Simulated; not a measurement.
# The cost of calculations on CH2BClS

CH2BClS (SMILES ClB1CS1) has 6 atoms, and is taken here as neutral and with spin multiplicity 1. A run at the CCSD(T)/def2-TZVPP level (174 basis functions) finished in 21 s, on 2 threads of an Intel Xeon Platinum 8375C (Ice Lake). Every run below took under a minute.

Neighbour distances include: B–Cl 1.72 Å, C–S 1.88 Å, B–S 1.74 Å, B–C 1.52 Å. Single points, computed with an electronic-structure code. Each run used 2 threads of an Intel Xeon Platinum 8375C (Ice Lake).

| Method | Basis | Energy (hartree) | Correlation energy (hartree) | HOMO–LUMO gap (eV) | Dipole (D) | Wall time | Notes |
| --- | --- | --- | --- | --- | --- | --- | --- |
| LDA | def2-TZVPP (174 functions) | −919.14219 | – | 4.37 | – | 1.1 s |  |
| revPBE-D4 | def2-TZVPP (174 functions) | −922.48366 | – | 4.54 | – | 1.8 s |  |
| B97M-V | def2-TZVPP (174 functions) | −922.43619 | – | 5.18 | – | 5.5 s |  |
| r²SCAN-D4 | def2-TZVPP (174 functions) | −922.54407 | – | 5.02 | 1.16 | 3.7 s | also forces |
| HSE06-D4 | def2-TZVPP (174 functions) | −922.25276 | – | 5.80 | – | 2.6 s |  |
| LC-ωPBE | def2-TZVPP (174 functions) | −922.34454 | – | 11.52 | – | 2.1 s |  |
| PBE0-D4 | def2-TZVPP (174 functions) | −922.27207 | – | 6.59 | – | 2.3 s |  |
| B2PLYP | def2-TZVPP (174 functions) | −922.32052 | – | – | – | 3.9 s | 12 frozen orbitals |
| MP2 | def2-QZVPP (314 functions) | −921.52631 | −0.67280 | – | – | 12 s | 12 frozen orbitals |
| RPA@PBE | def2-TZVPP (174 functions) | −921.81021 | −1.02605 | – | – | 3.7 s | 12 frozen orbitals |
| CCSD(T) | def2-TZVPP (174 functions) | −921.51990 | −0.69256 | – | – | 21 s | 12 frozen orbitals |

At the same numerical settings on the same kind of machine, B2PLYP/def2-TZVPP took about 3.7 times as long as LDA/def2-TZVPP, RPA@PBE/def2-TZVPP about 3.5 times and CCSD(T)/def2-TZVPP about 20 times. No ratio to LDA/def2-TZVPP is drawn for r²SCAN-D4/def2-TZVPP or MP2/def2-QZVPP, since the runs differ in settings.

The CCSD(T)/def2-TZVPP run was launched with `dft run in.yaml --threads 2 --pin off --events-out ev --progress --plain --max-ram 4352MiB`.

Times are wall-clock times, each measured once on a shared host, where other jobs can slow it. The program was a development build of December 2026, and later builds may differ in speed. Unless noted, its times include a search for a lower state from other starts. Results belong to these settings; their convergence is not shown here.
